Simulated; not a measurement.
Timings for In3H11O10: PBE, CCSD(T) and more

In3H11O10 has 24 atoms, and is taken here as neutral and with spin multiplicity 1. A run at the CCSD(T)/def2-SVP level (273 basis functions) finished in 32 s, on one NVIDIA H100 GPU and 2 threads of an AMD EPYC 7R13 (Zen 3), building on an earlier run.

Neighbour distances: In–In 3.17 to 3.26 Å, In–O 2.00 to 2.34 Å, O–H 0.97 to 1.01 Å. Single points, computed with an electronic-structure code. Settings: no search from other starts. Each one ran with one NVIDIA H100 GPU and 2 threads of an AMD EPYC 7R13 (Zen 3).

Method     Basis                      Energy (hartree)  Correlation energy (hartree)  HOMO–LUMO gap (eV)  Dipole (D)  Wall time  Notes
LDA        def2-TZVP (526 functions)  −1323.59060       –                             3.27                –           8.0 s      density fitting; core potential; started from an earlier run
PBE-D4     def2-TZVP (526 functions)  −1329.15054       –                             3.34                3.34        8.0 s      density fitting; core potential; started from an earlier run; also forces
r²SCAN-D4  def2-TZVP (526 functions)  −1329.79130       –                             3.96                –           7.0 s      density fitting; core potential; started from an earlier run
HF         STO-3G (142 functions)     −17793.83081      –                             14.74               –           3.2 s
HSE06-D4   def2-TZVP (526 functions)  −1329.08512       –                             5.12                3.38        11 s       density fitting; core potential; started from an earlier run; also forces
PBE0-D4    def2-TZVP (526 functions)  −1329.12451       –                             5.90                –           7.0 s      density fitting; core potential; started from an earlier run
ωB97X-V    def2-TZVP (526 functions)  −1329.60550       –                             10.41               –           14 s       density fitting; core potential; started from an earlier run
MP2        def2-TZVP (526 functions)  −1326.60274       −3.32835                      –                   –           6.5 s      22 frozen orbitals; core potential; started from an earlier run
RPA@PBE    def2-TZVP (526 functions)  −1327.94276       −4.89948                      –                   –           9.0 s      22 frozen orbitals; core potential; started from an earlier run
CCSD(T)    def2-SVP (273 functions)   −1324.64829       −2.33388                      –                   –           32 s       22 frozen orbitals; core potential; started from an earlier run

No ratio to PBE-D4/def2-TZVP is drawn for the higher levels, because of different settings or a start from an earlier run.

The CCSD(T)/def2-SVP run was launched with:
    dft run in.yaml --threads 2 --pin off --events-out ev --progress --plain --max-ram 32768MiB --backend cuda --devices 0, --max-vram 18GiB

Each time is the wall time of a single run on a shared host, where other jobs can slow it. Other jobs may have used the GPU too. The program was a development build of December 2026, and later builds may differ in speed. Results belong to these settings; their convergence is not shown here.
